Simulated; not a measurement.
# Timings for Si16SO31: PBE, HSE06 and more

The system is a supercell of composition Si16SO31 with a charge of +1 per cell. A run at the HSE06 level (48 atoms, 1×1×1 k mesh) finished in 26 s, on 8 threads of an AMD EPYC 9R45 (Zen 5), building on an earlier run. Every run below took under a minute.

Cell: 48 atoms, edges of 10.098 Å, angles of 119.6°, 119.6° and 90.7°, 15.27 Å³ per atom. Single points with forces, computed with an electronic-structure code. Settings: spin-polarised; total moment held. Hardware for each run: 8 threads of an AMD EPYC 9R45 (Zen 5).
- PBE (plane waves to 420 eV with PAW (an earlier set); 2×2×2 shifted mesh; started from an earlier run; also populations, field gradients and analysis of states): 14 s; gap 0.35 eV, largest force 0.140 eV/Å, net moment 1.00 μB
- r²SCAN (plane waves to 500 eV with PAW (an earlier set); 1×1×1 mesh): 5.5 s; gap 0.70 eV, largest force 0.608 eV/Å, net moment 1.00 μB
- HSE06 (plane waves to 420 eV with PAW (an earlier set); 1×1×1 mesh; started from an earlier run; also populations, field gradients and analysis of states): 26 s; gap 1.82 eV, largest force 0.997 eV/Å, net moment 1.00 μB

No ratio to PBE is drawn for r²SCAN or HSE06, since the runs differ in settings.

The HSE06 run was launched with `dft run input.yaml --threads 8 --pin off --max-ram 18841MiB --backend cpu --events-out ev --progress --plain --runs-dir out`.

Each time is the wall time of a single run on a host shared with other jobs, which makes it rough. The times of the program are those of a development build of December 2026. With spin, its times can include a search for a lower state. Gaps lie between the cell's highest filled and lowest empty level on the k mesh. The 1×1×1 mesh is coarse, and a denser one would cost more. The results hold for the settings shown, and need not be converged.
